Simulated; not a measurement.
What HF and r²SCAN cost for InSi2H6F

InSi2H6F (SMILES F[SiH]([SiH3])[InH2]) has 10 atoms, and is taken here as neutral and with spin multiplicity 1. A run at the r²SCAN-D4/def2-SVP level (106 basis functions) finished in 2.0 s, on 2 threads of an Intel Xeon Platinum 8259CL (Cascade Lake).

Neighbour distances include: In–Si 2.61 Å, Si–Si 2.34 Å, Si–F 1.64 Å, In–H 1.79 Å. Single points, run with an electronic-structure code. Each run used 2 threads of an Intel Xeon Platinum 8259CL (Cascade Lake).

Method     Basis                     Energy (hartree)  HOMO–LUMO gap (eV)  Wall time  Notes
r²SCAN-D4  def2-SVP (106 functions)  −872.28224        3.57                2.0 s      no search from other starts; core potential
HF         STO-3G (56 functions)     −6355.62053       –                   0.75 s

No ratio is drawn from the two times, since the runs differ in settings.

The r²SCAN-D4/def2-SVP run was launched with:
    dft run input.yaml --threads 2 --pin off --max-ram 4350MiB --events-out events.jsonl --progress --plain --runs-dir runs

Each time is the wall time of a single run on a shared host, where other jobs can slow it. The times of the program are those of a development build of December 2026. Unless noted, its times include a search for a lower state from other starts. Results belong to these settings; their convergence is not shown here.
